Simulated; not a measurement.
What PBE and r²SCAN cost for Ru4Si3

The system is a periodic cell of composition Ru4Si3. A relaxation of cell and atoms at the r²SCAN level (28 atoms, 8×10×2 k mesh) took 17 min, on 8 threads of an Intel Xeon at 2.5 GHz (Skylake/Cascade Lake).

Starting cell: 28 atoms, space group Pnma, edges of 5.224, 4.025 and 17.304 Å, angles of 90°, 13.00 Å³ per atom. Relaxations of cell and atoms, computed with an electronic-structure code. Settings: an 8×10×2 k mesh; no spin polarisation. Each run used 8 threads of an Intel Xeon at 2.5 GHz (Skylake/Cascade Lake).

Method      Basis        Relaxed volume (Å³/atom)  Gap (eV)  Wall time
PBE-D3(BJ)  PAW, 420 eV  12.59                     none      9.2 min
PBEsol      PAW, 420 eV  12.60                     none      7.8 min
r²SCAN      PAW, 500 eV  12.70                     none      17 min

No ratio to PBE-D3(BJ) is drawn for r²SCAN, since the runs differ in settings.

The r²SCAN run was launched with:
    dft run input.yaml --threads 8 --pin off --max-ram 22528MiB --backend cpu --events-out ev --progress --plain --runs-dir out

Times are wall-clock times, each measured once on a shared host, where other jobs can slow it. The program was a development build of December 2026, and later builds may differ in speed. Results belong to these settings; their convergence is not shown here.
